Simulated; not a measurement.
# The cost of calculations on Ge4H6

Ge4H6 has 10 atoms, and is taken here as neutral and with spin multiplicity 1. A run at the CCSD(T)/def2-SVP level (158 basis functions) took 31 s, on 4 threads of an Intel Xeon Platinum 8223CL, building on an earlier run. Every run below took under a minute.

Neighbour distances: Ge–Ge 2.46 Å, Ge–H 1.55 to 1.58 Å. Single points, computed with an electronic-structure code. Settings: no search from other starts. Each run used 4 threads of an Intel Xeon Platinum 8223CL.

| Method | Basis | Energy (hartree) | Correlation energy (hartree) | HOMO–LUMO gap (eV) | Wall time | Notes |
| --- | --- | --- | --- | --- | --- | --- |
| PBE-D4 | def2-TZVP (228 functions) | −8310.38513 | – | 2.65 | 2.4 s | started from an earlier run |
| r²SCAN-D4 | def2-TZVP (228 functions) | −8311.60359 | – | 2.84 | 4.5 s | started from an earlier run |
| HF | 6-31G (120 functions) | −8303.54767 | – | 7.63 | 1.8 s |  |
| B3LYP-D4 | def2-TZVP (228 functions) | −8311.84186 | – | 3.68 | 5.0 s | started from an earlier run |
| LC-ωPBE | def2-TZVP (228 functions) | −8310.51335 | – | 7.62 | 3.8 s | started from an earlier run |
| PBE0-D4 | def2-TZVP (228 functions) | −8310.59659 | – | 3.97 | 6.5 s | started from an earlier run |
| MP2 | def2-TZVP (228 functions) | −8305.95542 | −1.01148 | – | 7.0 s | 36 frozen orbitals; started from an earlier run |
| RPA@PBE | def2-TZVP (228 functions) | −8306.40981 | −1.57011 | – | 5.5 s | 36 frozen orbitals; started from an earlier run |
| CCSD(T) | def2-SVP (158 functions) | −8304.85945 | −0.97285 | – | 31 s | 36 frozen orbitals; started from an earlier run |

No ratio to PBE-D4/def2-TZVP is drawn for the higher levels, because of different settings or a start from an earlier run.

The CCSD(T)/def2-SVP run was launched with `dft run in.yaml --threads 4 --pin off --events-out ev --progress --plain --max-ram 8704MiB`.

Times are wall-clock times, each measured once on a shared host, where other jobs can slow it. The program was a development build of December 2026, and later builds may differ in speed. The results hold for the settings shown, and need not be converged.
